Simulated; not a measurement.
# Timings for C5H8N2S: r²SCAN, CCSD(T) and more

C5H8N2S (SMILES CCSc1cnc[nH]1) has 16 atoms, and is taken here as neutral and with spin multiplicity 1. A run at the CCSD(T)/def2-SVP level (156 basis functions) needed 56 s, on 4 threads of an Arm Neoverse V1.

Neighbour distances include: C–S 1.74 to 1.83 Å, C–N 1.31 to 1.38 Å, C–C 1.38 to 1.51 Å, N–H 1.01 Å. Single points, run with an electronic-structure code. Hardware for each run: 4 threads of an Arm Neoverse V1.
- MP2 (def2-TZVPP, 371 functions; 12 frozen orbitals): 14 s; energy −701.94338 hartree, correlation energy −1.40368 hartree
- CCSD(T) (def2-SVP, 156 functions; 12 frozen orbitals): 56 s; energy −701.30279 hartree, correlation energy −1.24092 hartree

No cost ratio is given, since the runs differ in settings.

Another geometry was used too. Neighbour distances include: C–S 1.75 to 1.83 Å, C–N 1.30 to 1.37 Å, C–C 1.37 to 1.52 Å, N–H 1.01 Å. Single point, computed with an electronic-structure code. Settings: def2-SVP (156 functions); no search from other starts. r²SCAN-D4 took 2.6 s on 4 threads of an Arm Neoverse V1. Result: energy −702.48625 hartree.

The CCSD(T)/def2-SVP run was launched with `dft run input.yaml --threads 4 --pin off --max-ram 7830MiB --events-out events.jsonl --progress --plain --runs-dir runs`.

Each time is the wall time of a single run on a shared host, where other jobs can slow it. The times of the program are those of a development build of December 2026. Unless noted, its times include a search for a lower state from other starts. The results hold for the settings shown, and need not be converged.
